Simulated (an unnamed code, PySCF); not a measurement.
# TaHOCl4 at 14 levels of theory: results, times and hardware

TaHOCl4 (SMILES [OH][Ta]([Cl])([Cl])([Cl])[Cl]) has 7 atoms, and is taken here as neutral and with spin multiplicity 1. A run at the CCSD(T)/def2-TZVPP level (269 basis functions) finished in 9.7 min in the unnamed code, on 4 threads of an Arm Neoverse V2.

Neighbour distances: Ta–Cl 2.29 to 2.34 Å, Ta–O 1.86 Å, O–H 0.95 Å. Single points, computed with the unnamed code. Settings: core potential. Hardware for each run: 4 threads of an Arm Neoverse V2.

| Method | Basis | Energy (hartree) | Correlation energy (hartree) | HOMO–LUMO gap (eV) | Dipole (D) | Wall time | Notes |
| --- | --- | --- | --- | --- | --- | --- | --- |
| BLYP-D4 | def2-TZVPP (269 functions) | −1974.03807 | – | 3.96 | – | 4.5 s |  |
| revPBE-D4 | def2-TZVPP (269 functions) | −1973.77301 | – | 4.02 | – | 4.0 s |  |
| B97M-V | def2-TZVPP (269 functions) | −1973.56819 | – | 4.55 | – | 18 s |  |
| r²SCAN-D4 | def2-TZVPP (269 functions) | −1973.94240 | – | 4.41 | 3.46 | 11 s | also forces |
| HSE06-D4 | def2-TZVPP (269 functions) | −1973.33009 | – | 5.29 | – | 8.0 s |  |
| PBE0-D4 | def2-TZVPP (269 functions) | −1973.36507 | – | 6.07 | – | 7.5 s |  |
| ωB97X-V | def2-TZVPP (269 functions) | −1973.71795 | – | 10.48 | – | 17 s |  |
| B2PLYP | def2-TZVPP (269 functions) | −1973.38029 | – | – | – | 11 s | 21 frozen orbitals |
| MP2 | def2-QZVPP (448 functions) | −1971.84292 | −1.56058 | – | – | 27 s | 21 frozen orbitals |
| RPA@PBE | def2-TZVPP (269 functions) | −1972.30297 | −2.17896 | – | – | 11 s | 21 frozen orbitals |
| CCSD(T) | def2-TZVPP (269 functions) | −1971.74175 | −1.51457 | – | – | 9.7 min | 21 frozen orbitals |

On like hardware and at like settings, B2PLYP/def2-TZVPP took about 2.5 times as long as BLYP-D4/def2-TZVPP, RPA@PBE/def2-TZVPP about 2.4 times and CCSD(T)/def2-TZVPP about 130 times. No ratio to BLYP-D4/def2-TZVPP is drawn for r²SCAN-D4/def2-TZVPP or MP2/def2-QZVPP, since the runs differ in settings.

Neighbour distances: Ta–Cl 2.29 to 2.34 Å, Ta–O 1.86 Å, O–H 0.95 Å. Single points, run with PySCF 2.14.0. Settings: density fitting; core potential. Each one ran with 2 threads of an Intel Xeon 6975P-C (Granite Rapids).

| Method | Basis | Energy (hartree) | Correlation energy (hartree) | HOMO–LUMO gap (eV) | Dipole (D) | Notes |
| --- | --- | --- | --- | --- | --- | --- |
| PBE-D4 | def2-TZVPP (269 functions) | −1973.27350 | – | 4.00 | 3.37 |  |
| r²SCAN-D4 | def2-TZVPP (269 functions) | −1973.94275 | – | 4.41 | 3.46 |  |
| ωB97M-V | def2-TZVPP (269 functions) | −1973.85636 | – | 10.29 | 3.51 |  |
| PBE-QIDH | def2-TZVPP (269 functions) | −1972.92704 | – | – | – | 21 frozen orbitals |
| MP2 | def2-TZVPP (269 functions) | −1971.63965 | −1.41259 | – | – | 21 frozen orbitals |
| CCSD(T) | def2-SVP (123 functions) | −1970.55351 | −1.07804 | – | – | 21 frozen orbitals |

The CCSD(T)/def2-TZVPP run was launched with `dft run in.yaml --threads 4 --pin off --events-out ev --progress --plain --max-ram 11315MiB`.

Times are wall-clock times, each measured once on a host shared with other jobs, which makes it rough. The times of the unnamed code are those of a development build of December 2026. Unless noted, its times include a search for a lower state from other starts. Results belong to these settings; their convergence is not shown here.
